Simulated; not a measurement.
How long does CCSD(T) take for AlSiNH3?

AlSiNH3 has 6 atoms, and is taken here as neutral and with spin multiplicity 2. A run at the CCSD(T)/def2-TZVPP level (157 basis functions) needed 65 s, on 2 threads of an Intel Xeon Platinum 8259CL (Cascade Lake). Every run below took under five minutes.

Neighbour distances include: Al–Si 2.53 Å, Si–N 1.90 Å, Al–N 2.05 Å, Si–H 1.59 Å. Single points, computed with an electronic-structure code. Settings: def2-TZVPP (157 functions); unrestricted. Each run used 2 threads of an Intel Xeon Platinum 8259CL (Cascade Lake).

Method     Energy (hartree)  Correlation energy (hartree)  Wall time  Notes
PBE-D4     −588.14138        –                             5.5 s
r²SCAN-D4  −588.39791        –                             11 s
B3LYP-D4   −588.53631        –                             6.0 s
PBE0-D4    −588.18874        –                             7.5 s
ωB97M-V    −588.42386        –                             14 s
CCSD(T)    −587.48832        −0.43603                      65 s       11 frozen orbitals

No ratio to PBE-D4 is drawn for the higher levels, because of different settings or searches for a lower state. ⟨S²⟩ of the unrestricted determinant reaches 0.91, against 0.75 for a pure spin state.

The CCSD(T) run was launched with:
    dft run in.yaml --threads 2 --pin off --events-out ev --progress --plain --max-ram 4352MiB

Times are wall-clock times, each measured once on a host shared with other jobs, which makes it rough. The times of the program are those of a development build of December 2026. Unless noted, its times include a search for a lower state from other starts. Results belong to these settings; their convergence is not shown here.
